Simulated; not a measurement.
C3H4F2Se: results and run times by method

C3H4F2Se (SMILES C[Se]C(F)=CF) has 10 atoms, and is taken here as neutral and with spin multiplicity 1. A run at the r²SCAN-D4/def2-SVP level (122 basis functions) finished in 2.6 s, on 2 threads of an Arm Neoverse V2.

Neighbour distances: C–Se 1.90 to 1.96 Å, C–F 1.34 Å, C–C 1.33 Å, C–H 1.08 to 1.09 Å. Single points, computed with an electronic-structure code. Each run used 2 threads of an Arm Neoverse V2.

Method     Basis                     Energy (hartree)  Wall time  Notes
r²SCAN-D4  def2-SVP (122 functions)  −2717.21721       2.6 s      no search from other starts
HF         STO-3G (47 functions)     −2684.12945       0.26 s

No ratio is drawn from the two times, since the runs differ in settings.

The r²SCAN-D4/def2-SVP run was launched with:
    dft run input.yaml --threads 2 --pin off --max-ram 4350MiB --events-out events.jsonl --progress --plain --runs-dir runs

Each time is the wall time of a single run on a host shared with other jobs, which makes it rough. The times of the program are those of a development build of December 2026. Unless noted, its times include a search for a lower state from other starts. The results hold for the settings shown, and need not be converged.
